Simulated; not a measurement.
# C7H18Ge at 3 levels of theory: results, times and hardware

C7H18Ge has 26 atoms, and is taken here as neutral and with spin multiplicity 3, which need not be its ground state. A run at the PBE0-D4/def2-TZVP level (373 basis functions) took 61 s, on 4 threads of an Arm Neoverse V2. Every run below took under five minutes.

Neighbour distances: Ge–C 1.97 to 2.01 Å, C–C 1.54 Å, C–H 1.11 Å. Single points, run with an electronic-structure code. Settings: def2-TZVP (373 functions); unrestricted; no search from other starts. Each run used 4 threads of an Arm Neoverse V2.
- PBE-D4 (started from an earlier run): 17 s; energy −2353.78260 hartree
- r²SCAN-D4 (started from an earlier run): 36 s; energy −2354.29064 hartree
- PBE0-D4: 61 s; energy −2353.87357 hartree

No ratio to PBE-D4 is drawn for r²SCAN-D4 or PBE0-D4, because of different settings or a start from an earlier run.

The PBE0-D4 run was launched with `dft run in.yaml --threads 4 --pin off --events-out ev --progress --plain --max-ram 6963MiB`.

Times are wall-clock times, each measured once on a shared host, where other jobs can slow it. The program was a development build of December 2026, and later builds may differ in speed. The results hold for the settings shown, and need not be converged.
